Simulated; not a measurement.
# Timings for CH2FO: r²SCAN and PBE0

CH2FO (SMILES O[CH+]F) has 5 atoms, and is taken here with a charge of +1 and with spin multiplicity 3, which need not be its ground state. A run at the PBE0/def2-TZVPD level (135 basis functions) finished in 12 s, on 1 thread of an Intel Xeon Platinum 8259CL (Cascade Lake). Every run below took under a minute.

Neighbour distances: C–F 1.25 Å, C–O 1.24 Å, O–H 0.99 Å, C–H 1.10 Å. Single point, computed with an electronic-structure code. Settings: def2-TZVPD (135 functions); unrestricted. PBE0 took 12 s on 1 thread of an Intel Xeon Platinum 8259CL (Cascade Lake). Result: energy −213.64880 hartree.

Another geometry was used too. Neighbour distances: C–F 1.27 Å, C–O 1.22 Å, O–H 0.99 Å, C–H 1.10 Å. Single point, computed with an electronic-structure code. Settings: def2-SVP (52 functions); unrestricted; no search from other starts. r²SCAN-D4 took 4.8 s on 1 thread of an Intel Xeon at 2.5 GHz (Skylake/Cascade Lake). Result: energy −213.50647 hartree.

The PBE0/def2-TZVPD run was launched with `dft run input.yaml --threads 1 --pin off --max-ram 2610MiB --events-out events.jsonl --progress --plain --runs-dir runs`.

Each time is the wall time of a single run on a shared host, where other jobs can slow it. The times of the program are those of a development build of December 2026. Unless noted, its times include a search for a lower state from other starts. Results belong to these settings; their convergence is not shown here.
